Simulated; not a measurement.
# The cost of calculations on In7

The system is a slab of composition In7. A run at the r²SCAN level (7 atoms, 9×9×1 k mesh) took 24 s, on 4 threads of an Arm Neoverse V2. Every run below took under a minute.

Cell: 7 atoms, edges of 3.364, 3.364 and 31.200 Å, angles of 90°, 90° and 120°. Single points with forces and bands on a path, run with an electronic-structure code. Settings: a 9×9×1 k mesh; no spin polarisation. Each one ran with 4 threads of an Arm Neoverse V2.
- PBE (plane waves to 420 eV with PAW): 12 s; no gap, largest force 0.143 eV/Å
- RPBE (plane waves to 420 eV with PAW): 13 s; no gap, largest force 0.233 eV/Å
- r²SCAN (plane waves to 500 eV with PAW): 24 s; no gap, largest force 0.161 eV/Å

No ratio to PBE is drawn for r²SCAN, since the runs differ in settings.

The r²SCAN run was launched with `dft run input.yaml --threads 4 --pin off --max-ram 11264MiB --backend cpu --events-out ev --progress --plain --runs-dir out`.

Times are wall-clock times, each measured once on a shared host, where other jobs can slow it. The times of the program are those of a development build of December 2026. Results belong to these settings; their convergence is not shown here.
